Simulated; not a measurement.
Timings for AlBSiHF: PBE0, CCSD(T) and more

AlBSiHF (SMILES FB=[Si+][AlH]) has 5 atoms, and is taken here with a charge of +1 and with spin multiplicity 2. A run at the CCSD(T)/def2-SVP level (69 basis functions) finished in 6.3 s, on 1 thread of an Arm Neoverse V1.

Neighbour distances: Al–Si 2.40 Å, B–Si 1.94 Å, B–F 1.27 Å, Al–H 1.57 Å. Single points, run with an electronic-structure code. Settings: unrestricted. Each one ran with 1 thread of an Arm Neoverse V1.

Method   Basis                       Energy (hartree)  Correlation energy (hartree)  Wall time  Notes
PBE0     def2-TZVPD (172 functions)  −656.61598        –                             14 s       also forces
MP2      def2-TZVPP (160 functions)  −655.82627        −0.47700                      12 s       12 frozen orbitals
CCSD(T)  def2-SVP (69 functions)     −655.42600        −0.42317                      6.3 s      12 frozen orbitals

No ratio to PBE0/def2-TZVPD is drawn for MP2/def2-TZVPP or CCSD(T)/def2-SVP, since the runs differ in settings.

The CCSD(T)/def2-SVP run was launched with:
    dft run input.yaml --threads 1 --pin off --max-ram 2610MiB --events-out events.jsonl --progress --plain --runs-dir runs

Each time is the wall time of a single run on a shared host, where other jobs can slow it. The times of the program are those of a development build of December 2026. Unless noted, its times include a search for a lower state from other starts. The results hold for the settings shown, and need not be converged.
